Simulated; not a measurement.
# C2FeO2 at 7 levels of theory: results, times and hardware

C2FeO2 has 5 atoms, and is taken here with a charge of −1 and with spin multiplicity 4, which need not be its ground state. A run at the PBE0-D4/def2-SVPD level (120 basis functions) needed 32 s, on 4 threads of an Intel Xeon at 2.5 GHz (Skylake/Cascade Lake). Every run below took under five minutes.

Neighbour distances: Fe–C 1.81 Å, C–O 1.17 Å. Single points, computed with an electronic-structure code. Settings: unrestricted. Each one ran with 4 threads of an Intel Xeon at 2.5 GHz (Skylake/Cascade Lake).

| Method | Basis | Energy (hartree) | Wall time | Notes |
| --- | --- | --- | --- | --- |
| LDA | def2-TZVPPD | −1486.33915 | 33 s |  |
| PBE-D4 | def2-TZVPPD | −1490.06689 | 60 s |  |
| r²SCAN-D4 | def2-TZVPPD | −1490.39383 | 41 s |  |
| B3LYP-D4 | def2-TZVPPD | −1490.53784 | 99 s |  |
| PBE0-D4 | def2-SVPD (120 functions) | −1489.59380 | 32 s |  |
| ωB97M-V | def2-TZVPPD | −1490.34551 | 4.6 min |  |
| B2PLYP | def2-TZVPPD | −1490.17124 | 3.1 min | 9 frozen orbitals |

No ratio to PBE-D4/def2-TZVPPD is drawn for the higher levels, because of different settings or searches for a lower state. ⟨S²⟩ of the unrestricted determinant reaches 4.78, against 3.75 for a pure spin state.

The PBE0-D4/def2-SVPD run was launched with `dft run input.yaml --threads 4 --pin off --max-ram 10240MiB --backend cpu --events-out ev --progress --plain --runs-dir out`.

Times are wall-clock times, each measured once on a shared host, where other jobs can slow it. The program was a development build of December 2026, and later builds may differ in speed. Unless noted, its times include a search for a lower state from other starts. The results hold for the settings shown, and need not be converged.
